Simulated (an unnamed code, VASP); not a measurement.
# Mg8Ga8O12: results and run times by method

The system is an interface cell of composition Mg8Ga8O12. A relaxation of the atoms at the r²SCAN+rVV10 level (28 atoms, 14×8×1 k mesh) finished in 3.0 min in the unnamed code, on one NVIDIA H100 GPU and 2 threads of an AMD EPYC 7R13 (Zen 3).

Starting cell: 28 atoms, edges of 3.038, 5.787 and 31.755 Å, angles of 90°. Relaxation of the atoms, run with the unnamed code. Settings: plane waves to 500 eV with PAW (an earlier set); a 14×8×1 k mesh; no spin polarisation. r²SCAN+rVV10 took 3.0 min on one NVIDIA H100 GPU and 2 threads of an AMD EPYC 7R13 (Zen 3). Result: no gap.

Another structure of this composition: 28 atoms, edges of 3.090, 5.887 and 31.981 Å, angles of 90°. Single point with forces and stress, run with VASP 6.6.1. Settings: plane waves to 520 eV with PAW (Ga_d, Mg, O); an 8×4×1 k mesh; no spin polarisation; PBE. Result: no gap, largest force 0.072 eV/Å.

Times are wall-clock times, each measured once on a shared host, where other jobs can slow it. Other jobs may have used the GPU too. The unnamed code was a development build of December 2026, and later builds may differ in speed. The results hold for the settings shown, and need not be converged.
